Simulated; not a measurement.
# Ti36AgO72: results and run times by method

The system is a supercell of composition Ti36AgO72 with a charge of −1 per cell. A run at the r²SCAN level (109 atoms, 1×1×1 k mesh) finished in 9.9 s, on one NVIDIA H100 GPU and 4 threads of an AMD EPYC 7R13 (Zen 3). Every run below took under a minute.

Cell: 109 atoms, edges of 11.396, 11.396 and 11.091 Å, angles of 110°, 110° and 90°, 11.56 Å³ per atom. Single points with forces, run with an electronic-structure code. Settings: no spin polarisation. Each run used one NVIDIA H100 GPU and 4 threads of an AMD EPYC 7R13 (Zen 3).
- PBE (plane waves to 420 eV with PAW (an earlier set); 2×2×2 shifted mesh; started from an earlier run; also populations and analysis of states): 15 s; gap 0.03 eV, largest force 0.101 eV/Å
- r²SCAN (plane waves to 500 eV with PAW (an earlier set); 1×1×1 mesh): 9.9 s; gap 0.30 eV, largest force 0.201 eV/Å

No ratio is drawn from the two times, since the runs differ in settings.

Times are wall-clock times, each measured once on a shared host, where other jobs can slow it. Other jobs may have used the GPU too. The program was a development build of December 2026, and later builds may differ in speed. Gaps lie between the cell's highest filled and lowest empty level on the k mesh. Results belong to these settings; their convergence is not shown here.
